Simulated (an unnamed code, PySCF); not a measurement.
# C4H5Cl2F: results and run times by method

C4H5Cl2F (SMILES C=C(C)C(F)(Cl)Cl) has 12 atoms, and is taken here as neutral and with spin multiplicity 1. A run at the CCSD(T)/def2-SVP level (131 basis functions) finished in 18 s in the unnamed code, on 4 threads of an Arm Neoverse V1.

Neighbour distances: C–Cl 1.81 Å, C–F 1.34 Å, C–C 1.34 to 1.51 Å, C–H 1.09 to 1.10 Å. Single points, run with the unnamed code. Each run used 4 threads of an Arm Neoverse V1.

| Method | Basis | Energy (hartree) | Correlation energy (hartree) | Wall time | Notes |
| --- | --- | --- | --- | --- | --- |
| MP2 | def2-TZVPP (309 functions) | −1174.20274 | −1.29144 | 7.8 s | 15 frozen orbitals |
| CCSD(T) | def2-SVP (131 functions) | −1173.39122 | −1.09333 | 18 s | 15 frozen orbitals |

No cost ratio is given, since the runs differ in settings.

Another geometry was used too. Neighbour distances: C–Cl 1.79 Å, C–F 1.35 Å, C–C 1.32 to 1.50 Å, C–H 1.08 to 1.09 Å. TDDFT calculation with polarisability, run with PySCF 2.14.0 (with in-house routines). Settings: def2-SVPD (197 functions); density fitting; PBE0 (6 singlets and 2 triplets). Result: lowest singlet excitation 6.33 eV, HOMO–LUMO gap 7.12 eV.

Neighbour distances: C–Cl 1.79 Å, C–F 1.35 Å, C–C 1.32 to 1.50 Å, C–H 1.08 to 1.09 Å. Single point, computed with the unnamed code. Settings: def2-SVP (131 functions); no search from other starts. r²SCAN-D4 took 1.9 s on 4 threads of an Arm Neoverse V1. Result: energy −1174.98136 hartree.

The CCSD(T)/def2-SVP run was launched with `dft run input.yaml --threads 4 --pin off --max-ram 7830MiB --events-out events.jsonl --progress --plain --runs-dir runs`.

Times are wall-clock times, each measured once on a shared host, where other jobs can slow it. The unnamed code was a development build of December 2026, and later builds may differ in speed. Unless noted, its times include a search for a lower state from other starts. Results belong to these settings; their convergence is not shown here.
